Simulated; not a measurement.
Timings for C12H5F17: PBE, PBE0 and more

C12H5F17 has 34 atoms, and is taken here with a charge of −1 and with spin multiplicity 2. A run at the PBE0-D4/def2-TZVP level (929 basis functions) took 26 s, on one NVIDIA H100 GPU and 2 threads of an AMD EPYC 7R13 (Zen 3). Every run below took under a minute.

Neighbour distances: C–F 1.34 to 1.37 Å, C–C 1.22 to 1.58 Å, C–H 1.08 to 1.11 Å. Single points, computed with an electronic-structure code. Settings: def2-TZVP (929 functions); unrestricted; no search from other starts; density fitting. Each run used one NVIDIA H100 GPU and 2 threads of an AMD EPYC 7R13 (Zen 3).

Method   Energy (hartree)  Wall time  Notes
LDA      −2143.62468       11 s       started from an earlier run
PBE-D4   −2156.32221       11 s       started from an earlier run
PBE0-D4  −2156.30131       26 s

No ratio to PBE-D4 is drawn for PBE0-D4, since the runs differ in settings. The highest filled level lies above zero in at least one run, where the extra charge is then held only by the finite basis.

The PBE0-D4 run was launched with:
    dft run in.yaml --threads 2 --pin off --events-out ev --progress --plain --max-ram 31744MiB --backend cuda --devices 0, --max-vram 18GiB

Each time is the wall time of a single run on a shared host, where other jobs can slow it. Other jobs may have used the GPU too. The times of the program are those of a development build of December 2026. The results hold for the settings shown, and need not be converged.
